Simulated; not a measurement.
# How long does HSE06 take for TaW17S36?

The system is a supercell of composition TaW17S36 with a charge of +1 per cell. A run at the HSE06 level (54 atoms, 1×1×1 shifted k mesh) finished in 90 s, on 8 threads of an Intel Xeon 6975P-C (Granite Rapids), building on an earlier run. Every run below took under five minutes.

Cell: 54 atoms, edges of 9.381, 9.381 and 12.165 Å, angles of 90°, 90° and 120°, 17.17 Å³ per atom. Single points with forces, run with an electronic-structure code. Settings: a 1×1×1 shifted k mesh; no spin polarisation. Each run used 8 threads of an Intel Xeon 6975P-C (Granite Rapids).
- PBE (plane waves to 550 eV with PAW (an earlier set)): 7.7 s; gap 0.26 eV, largest force 0.013 eV/Å
- r²SCAN (plane waves to 500 eV with PAW (an earlier set)): 10 s; gap 0.31 eV, largest force 0.301 eV/Å
- HSE06 (plane waves to 420 eV with PAW (an earlier set); started from an earlier run; also populations and analysis of states): 90 s; largest force 0.542 eV/Å

No ratio to PBE is drawn for r²SCAN or HSE06, since the runs differ in settings. At one k point in this cell, the results of HSE06 may be off.

The HSE06 run was launched with `dft run input.yaml --threads 8 --pin off --max-ram 18841MiB --backend cpu --events-out ev --progress --plain --runs-dir out`.

Each time is the wall time of a single run on a host shared with other jobs, which makes it rough. The program was a development build of December 2026, and later builds may differ in speed. Gaps lie between the cell's highest filled and lowest empty level on the k mesh. The 1×1×1 mesh is coarse, and a denser one would cost more. Results belong to these settings; their convergence is not shown here.
